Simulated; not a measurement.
Timings for C5H6Ge: r²SCAN and PBE0

C5H6Ge (SMILES C#CC#C[CH2][GeH3]) has 12 atoms, and is taken here as neutral and with spin multiplicity 3, which need not be its ground state. A run at the PBE0/def2-SVPD level (186 basis functions) needed 41 s, on 2 threads of an Intel Xeon 6975P-C (Granite Rapids).

Neighbour distances: Ge–C 1.99 Å, C–C 1.22 to 1.44 Å, Ge–H 1.53 to 1.54 Å, C–H 1.07 to 1.10 Å. Single point, computed with an electronic-structure code. Settings: def2-SVPD (186 functions); unrestricted. PBE0 took 41 s on 2 threads of an Intel Xeon 6975P-C (Granite Rapids). Result: energy −2269.96812 hartree.

Another geometry was used too. Neighbour distances: Ge–C 1.99 Å, C–C 1.20 to 1.44 Å, Ge–H 1.49 to 1.50 Å, C–H 1.05 to 1.09 Å. Single point, computed with an electronic-structure code. Settings: def2-SVP (132 functions); unrestricted; no search from other starts. r²SCAN-D4 took 16 s on 2 threads of an Intel Xeon 6975P-C (Granite Rapids). Result: energy −2270.33270 hartree.

The PBE0/def2-SVPD run was launched with:
    dft run input.yaml --threads 2 --pin off --max-ram 5220MiB --events-out events.jsonl --progress --plain --runs-dir runs

Times are wall-clock times, each measured once on a shared host, where other jobs can slow it. The times of the program are those of a development build of December 2026. Unless noted, its times include a search for a lower state from other starts. The results hold for the settings shown, and need not be converged.
